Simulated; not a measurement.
# Tl3BiO3: results and run times by method

The system is a crystal of composition Tl3BiO3. A relaxation of cell and atoms at the r²SCAN+rVV10 level (7 atoms, 6×6×6 k mesh) finished in 64 s, on 4 threads of an Arm Neoverse V1.

Starting cell: 7 atoms, space group R3m, edges of 5.455 Å, angles of 104.4°, 20.53 Å³ per atom. Relaxation of cell and atoms, computed with an electronic-structure code. Settings: plane waves to 500 eV with PAW; a 6×6×6 k mesh; no spin polarisation. r²SCAN+rVV10 took 64 s on 4 threads of an Arm Neoverse V1. Result: relaxed volume 20.62 Å³/atom, gap 1.60 eV.

Starting cell: 7 atoms, space group P1, edges of 5.449, 5.512 and 5.462 Å, angles of 105.5°, 104.5° and 103.3°, 20.73 Å³ per atom. Relaxation of cell and atoms, run with an electronic-structure code. Settings: plane waves to 420 eV with PAW; a 4×4×4 k mesh; no spin polarisation. PBEsol took 5.0 min on 4 threads of an Arm Neoverse V1. Result: relaxed volume 22.16 Å³/atom, gap 1.30 eV.

The r²SCAN+rVV10 run was launched with `dft run input.yaml --threads 4 --pin off --max-ram 4608MiB --backend cpu --events-out ev --progress --plain --runs-dir out`.

Times are wall-clock times, each measured once on a shared host, where other jobs can slow it. The times of the program are those of a development build of December 2026. Gaps are read on the k mesh, which can miss the band edges. Results belong to these settings; their convergence is not shown here.
